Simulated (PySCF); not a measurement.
What PBE and B3LYP cost for C3HF4

C3HF4 (SMILES F[C]=C(F)C(F)F) has 8 atoms, and is taken here as neutral and with spin multiplicity 4, which need not be its ground state. A run at the B3LYP/def2-SVP level (103 basis functions) finished in 41 s in PySCF, on 1 thread of an Intel Xeon Platinum 8488C (Sapphire Rapids).

Neighbour distances: C–F 1.29 to 1.36 Å, C–C 1.31 to 1.49 Å, C–H 1.10 Å. Single points, run with PySCF 2.14.0. Settings: def2-SVP (103 functions); unrestricted. Each run used 1 thread of an Intel Xeon Platinum 8488C (Sapphire Rapids).

Method  Energy (hartree)  Dipole (D)  Wall time
PBE     −513.08947        1.33        41 s
revPBE  −513.43848        1.30        42 s
TPSS    −513.65050        1.31        97 s
r²SCAN  −513.37537        1.28        79 s
B3LYP   −513.59340        1.33        41 s
BHLYP   −513.38333        1.37        43 s
PBE0    −513.09386        1.32        39 s

On like hardware and at like settings, r²SCAN took about 1.9 times as long as PBE, and PBE0 about as long.

The B3LYP run was launched with:
    OMP_NUM_THREADS=1 python input.py

Times are wall-clock times, each measured once on a shared host, where other jobs can slow it. The results hold for the settings shown, and need not be converged.
